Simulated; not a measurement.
How long does CCSD(T) take for GaNH6O?

GaNH6O has 9 atoms, and is taken here as neutral and with spin multiplicity 1. A run at the CCSD(T)/def2-TZVPP level (194 basis functions) finished in 69 s, on 4 threads of an Intel Xeon at 2.5 GHz. Every run below took under five minutes.

Neighbour distances include: Ga–O 2.18 Å, Ga–N 1.89 Å, Ga–H 1.56 to 1.57 Å, O–H 0.96 to 0.99 Å. The geometry need not be a minimum. Single points, run with an electronic-structure code. Each run used 4 threads of an Intel Xeon at 2.5 GHz.

Method     Basis                       Energy (hartree)  Correlation energy (hartree)  HOMO–LUMO gap (eV)  Wall time  Notes
BLYP-D4    def2-TZVPP (194 functions)  −2058.56167       –                             –                   5.0 s
PBE-D4     def2-TZVPP (194 functions)  −2058.07915       –                             –                   4.8 s
B97M-V     def2-TZVPP (194 functions)  −2058.12244       –                             –                   11 s
r²SCAN-D4  def2-TZVPP (194 functions)  −2058.44444       –                             –                   7.0 s
HF         STO-3G (34 functions)       −2031.94717       –                             –                   1.1 s
B3LYP-D4   def2-TZVPP (194 functions)  −2058.58955       –                             –                   5.5 s
PBE0-D4    def2-TZVPP (194 functions)  −2058.12428       –                             7.44                7.0 s
ωB97M-V    def2-TZVPP (194 functions)  −2058.35919       –                             –                   14 s
B2PLYP     def2-TZVPP (194 functions)  −2058.06172       –                             –                   10 s       11 frozen orbitals
MP2        def2-QZVPP (383 functions)  −2057.19231       −1.01398                      –                   33 s       11 frozen orbitals
RPA@PBE    def2-TZVPP (194 functions)  −2057.23099       −1.15467                      –                   7.5 s      11 frozen orbitals
CCSD(T)    def2-TZVPP (194 functions)  −2056.90421       −0.77298                      –                   69 s       11 frozen orbitals

On like hardware and at like settings, B2PLYP/def2-TZVPP took about as long as B97M-V/def2-TZVPP, RPA@PBE/def2-TZVPP about 0.68 times as long and CCSD(T)/def2-TZVPP about 6.2 times as long. A ratio under one can come from fewer iterations or a quieter host. No ratio to B97M-V/def2-TZVPP is drawn for PBE0-D4/def2-TZVPP or MP2/def2-QZVPP, because of different settings or possibly different loads on the hosts.

The CCSD(T)/def2-TZVPP run was launched with:
    dft run in.yaml --threads 4 --pin off --events-out ev --progress --plain --max-ram 9574MiB

Times are wall-clock times, each measured once on a shared host, where other jobs can slow it. The times of the program are those of a development build of December 2026. Unless noted, its times include a search for a lower state from other starts. The results hold for the settings shown, and need not be converged.
